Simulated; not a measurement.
# Li2CaSi at 2 levels of theory: results, times and hardware

The system is a crystal of composition Li2CaSi. A relaxation of cell and atoms at the r²SCAN level (4 atoms, 12×12×12 k mesh) finished in 34 s, on 1 thread of an Arm Neoverse V2. Every run below took under a minute.

Starting cell: 4 atoms, space group Fm-3m, edges of 4.625 Å, angles of 60°, 17.48 Å³ per atom. Relaxations of cell and atoms, computed with an electronic-structure code. Settings: a 12×12×12 k mesh; no spin polarisation.
- PBE (plane waves to 420 eV with PAW): 18 s on 1 thread of an Arm Neoverse V1; relaxed volume 17.66 Å³/atom, no gap
- r²SCAN (plane waves to 500 eV with PAW): 34 s on 1 thread of an Arm Neoverse V2; relaxed volume 17.62 Å³/atom, no gap

No ratio is drawn from the two times, since the runs differ in hardware and settings.

The r²SCAN run was launched with `dft run input.yaml --threads 1 --pin off --max-ram 2560MiB --backend cpu --events-out ev --progress --plain --runs-dir out`.

Times are wall-clock times, each measured once on a host shared with other jobs, which makes it rough. The times of the program are those of a development build of December 2026. Results belong to these settings; their convergence is not shown here.
